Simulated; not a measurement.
# How long does HSE06 take for CdBrF?

The system is a slab of composition CdBrF. A run at the HSE06 level (3 atoms, 6×6×1 k mesh) took 1.8 min, on 4 threads of an Arm Neoverse V1.

Cell: 3 atoms, edges of 3.746, 3.746 and 29.146 Å, angles of 90°, 90° and 120°. Single points with forces, stress and bands on a path, run with an electronic-structure code. Settings: no spin polarisation. Each one ran with 4 threads of an Arm Neoverse V1.

| Method | Basis | k mesh | Gap (eV) | Largest force (eV/Å) | Wall time |
| --- | --- | --- | --- | --- | --- |
| PBE | PAW, 420 eV | 12×12×1 | 2.34 | 0.214 | 7.5 s |
| r²SCAN | PAW, 500 eV | 12×12×1 | 2.84 | 0.003 | 11 s |
| HSE06 | PAW, 420 eV | 6×6×1 | 3.53 | 0.050 | 1.8 min |
| PBE0 | PAW, 420 eV | 6×6×1 | 4.26 | 0.051 | 1.8 min |

No ratio to PBE is drawn for r²SCAN, HSE06 or PBE0, since the runs differ in settings.

The starting cell is the same as above. Relaxation of the atoms and part of the cell, run with an electronic-structure code. Further output: fields on a grid. Settings: plane waves to 420 eV with PAW; a 6×6×1 k mesh; no spin polarisation. HSE06 took 5.4 min on 4 threads of an Arm Neoverse V1. Result: gap 3.59 eV.

Another structure of this composition, at the start: 3 atoms, edges of 3.794, 3.794 and 29.146 Å, angles of 90°, 90° and 120°. Relaxations of the atoms and part of the cell, run with an electronic-structure code. Settings: a 12×12×1 k mesh; no spin polarisation. Each one ran with 4 threads of an Arm Neoverse V1.

| Method | Basis | Gap (eV) | Wall time |
| --- | --- | --- | --- |
| LDA | PAW, 420 eV | 2.15 | 22 s |
| r²SCAN | PAW, 500 eV | 2.84 | 43 s |

No cost ratio is given, since the runs differ in settings.

The HSE06 (single point) run was launched with `dft run input.yaml --threads 4 --pin off --max-ram 5529MiB --backend cpu --events-out ev --progress --plain --runs-dir out`.

Times are wall-clock times, each measured once on a shared host, where other jobs can slow it. The times of the program are those of a development build of December 2026. Gaps lie between the cell's highest filled and lowest empty level on the k mesh. The results hold for the settings shown, and need not be converged.
